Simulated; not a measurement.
# C2H3AuO at 10 levels of theory: results, times and hardware

C2H3AuO has 7 atoms, and is taken here as neutral and with spin multiplicity 1. A run at the CCSD(T)/def2-TZVPP level (191 basis functions) needed 83 s, on 4 threads of an Arm Neoverse V2, building on an earlier run. Every run below took under five minutes.

Neighbour distances: Au–C 1.96 to 2.05 Å, C–O 1.13 Å, C–H 1.10 Å. Single points, run with an electronic-structure code. Settings: no search from other starts; core potential; started from an earlier run. Each run used 4 threads of an Arm Neoverse V2.

| Method | Basis | Energy (hartree) | Correlation energy (hartree) | HOMO–LUMO gap (eV) | Dipole (D) | Wall time | Notes |
| --- | --- | --- | --- | --- | --- | --- | --- |
| PBE-D4 | def2-TZVP (151 functions) | −288.93179 | – | 3.62 | – | 0.90 s |  |
| B97M-V | def2-TZVP (151 functions) | −289.02174 | – | 3.79 | – | 4.2 s |  |
| r²SCAN-D4 | def2-TZVP (151 functions) | −289.04131 | – | 3.99 | 1.53 | 2.3 s | also forces |
| HSE06-D4 | def2-TZVP (151 functions) | −288.87252 | – | 4.75 | – | 1.4 s |  |
| PBE0-D4 | def2-TZVP (151 functions) | −288.88084 | – | 5.52 | – | 1.1 s |  |
| ωB97M-V | def2-TZVP (151 functions) | −288.91429 | – | 9.61 | – | 4.2 s |  |
| PBE-QIDH | def2-TZVP (151 functions) | −288.66623 | – | – | – | 2.1 s | 3 frozen orbitals |
| MP2 | def2-TZVP (151 functions) | −288.21923 | −1.01344 | – | – | 0.85 s | 3 frozen orbitals |
| RPA@PBE | def2-TZVP (151 functions) | −288.58540 | −1.43768 | – | – | 2.1 s | 3 frozen orbitals |
| CCSD(T) | def2-TZVPP (191 functions) | −288.42299 | −1.21503 | – | – | 83 s | 3 frozen orbitals |

No ratio to PBE-D4/def2-TZVP is drawn for the higher levels, because of different settings or a start from an earlier run.

The CCSD(T)/def2-TZVPP run was launched with `dft run in.yaml --threads 4 --pin off --events-out ev --progress --plain --max-ram 3916MiB`.

Times are wall-clock times, each measured once on a host shared with other jobs, which makes it rough. The program was a development build of December 2026, and later builds may differ in speed. Results belong to these settings; their convergence is not shown here.
